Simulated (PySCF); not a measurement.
# The cost of calculations on C3H3O2Yb

C3H3O2Yb has 9 atoms, and is taken here with a charge of +2 and with spin multiplicity 1. A run at the TPSSh level (118 basis functions) needed 10 s in PySCF, on 2 threads of an Arm Neoverse V1, building on an earlier run.

Neighbour distances include: Yb–O 2.01 Å, Yb–C 3.10 Å, C–O 1.32 Å, C–C 1.40 Å. Single points with forces, run with PySCF 2.14.0. Settings: Yb lcecp-1-SVP with ECP59, O def2-SVP, C def2-SVP, H def2-SVP (118 functions); density fitting; 13 f electrons in the core, outside the multiplicity; started from an earlier run. Each run used 2 threads of an Arm Neoverse V1.
- revPBE: 7.8 s; energy −305.16712 hartree, HOMO–LUMO gap 2.73 eV
- M06-L: 12 s; energy −305.18593 hartree, HOMO–LUMO gap 3.10 eV
- HF: 3.5 s; energy −303.33775 hartree, HOMO–LUMO gap 9.06 eV
- TPSSh: 10 s; energy −305.21527 hartree, HOMO–LUMO gap 3.63 eV

No ratio to revPBE is drawn for M06-L or TPSSh, because of a start from an earlier run.

The TPSSh run was launched with `OMP_NUM_THREADS=2 python run.py`.

Each time is the wall time of a single run on a shared host, where other jobs can slow it. The results hold for the settings shown, and need not be converged.
